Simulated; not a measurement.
# Timings for Ge5Si: PBE and r²SCAN

The system is a crystal of composition Ge5Si. A run at the r²SCAN level (6 atoms, 12×12×12 k mesh) finished in 3.5 min, on 1 thread of an Arm Neoverse V1.

Starting cell: 6 atoms, space group I-4m2, edges of 8.994 Å, angles of 154.1°, 154.1° and 37°, 23.18 Å³ per atom. Relaxation of cell and atoms, run with an electronic-structure code. Settings: plane waves to 420 eV with PAW; a 12×12×12 k mesh; no spin polarisation. PBE took 7.7 min on 1 thread of an Arm Neoverse V2. Result: relaxed volume 23.20 Å³/atom, gap 0.13 eV.

Another cell: 6 atoms, space group I-4m2, edges of 9.020 Å, angles of 154.2°, 154.2° and 36.9°, 23.20 Å³ per atom. Single point with forces and stress, run with an electronic-structure code. Settings: plane waves to 500 eV with PAW; a 12×12×12 k mesh; no spin polarisation. r²SCAN took 3.5 min on 1 thread of an Arm Neoverse V1. Result: gap 0.53 eV, pressure −2.7 GPa, largest force 0.065 eV/Å.

The r²SCAN run was launched with `dft run input.yaml --threads 1 --pin off --max-ram 2560MiB --backend cpu --events-out ev --progress --plain --runs-dir out`.

Each time is the wall time of a single run on a host shared with other jobs, which makes it rough. The program was a development build of December 2026, and later builds may differ in speed. Gaps are read on the k mesh, which can miss the band edges. The results hold for the settings shown, and need not be converged.
